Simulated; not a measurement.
# C7H5F3O at 3 levels of theory: results, times and hardware

C7H5F3O (SMILES OCc1c(F)ccc(F)c1F) has 16 atoms, and is taken here as neutral and with spin multiplicity 1. A geometry optimisation at the PBE0-D4/def2-TZVP level (371 basis functions) needed 3.0 min, on 4 threads of an Arm Neoverse V1. Every run below took under five minutes.

Neighbour distances at the start include: C–F 1.34 to 1.35 Å, C–O 1.41 Å, C–C 1.40 to 1.52 Å, O–H 0.98 Å. Geometry optimisations, run with an electronic-structure code. Each one ran with 4 threads of an Arm Neoverse V1.
- PBE-D4 (def2-SVP, 179 functions): 24 s; energy −643.32518 hartree, dipole 1.64 D
- HF (6-31G*, 175 functions): 46 s; energy −641.12953 hartree, dipole 2.10 D
- PBE0-D4 (def2-TZVP, 371 functions): 3.0 min; energy −644.08015 hartree, dipole 1.69 D

No ratio to PBE-D4/def2-SVP is drawn for PBE0-D4/def2-TZVP, since the runs differ in settings.

The PBE0-D4/def2-TZVP run was launched with `dft run input.yaml --threads 4 --pin off --max-ram 10240MiB --backend cpu --events-out ev --progress --plain --runs-dir out`.

Times are wall-clock times, each measured once on a host shared with other jobs, which makes it rough. The program was a development build of December 2026, and later builds may differ in speed. Unless noted, its times include a search for a lower state from other starts. Results belong to these settings; their convergence is not shown here.
